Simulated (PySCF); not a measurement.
# C7H11N at 2 levels of theory: results, times and hardware

C7H11N (SMILES C=CN1C=C(C)CC1) has 19 atoms, and is taken here as neutral and with spin multiplicity 1. An NMR calculation at the PBE0/pcSseg-1 level (191 basis functions) finished in 64 s in PySCF, on 1 thread of an Arm Neoverse N1. Every run below took under five minutes.

Neighbour distances: C–N 1.36 to 1.45 Å, C–C 1.33 to 1.54 Å, C–H 1.07 to 1.10 Å. NMR calculations, computed with PySCF 2.14.0 (with in-house routines). Settings: pcSseg-1 (191 functions); density fitting. Each one ran with 1 thread of an Arm Neoverse N1.
- PBE0 (also field gradients and fields on a grid): 64 s; mean C shielding 105.3 ppm, mean H shielding 28.31 ppm, HOMO–LUMO gap 5.62 eV
- ωB97X-D: 63 s; mean C shielding 104.7 ppm, mean H shielding 28.45 ppm, HOMO–LUMO gap 9.09 eV

No cost ratio is given, since the runs differ in settings.

Each time is the wall time of a single run on a host shared with other jobs, which makes it rough. The results hold for the settings shown, and need not be converged.
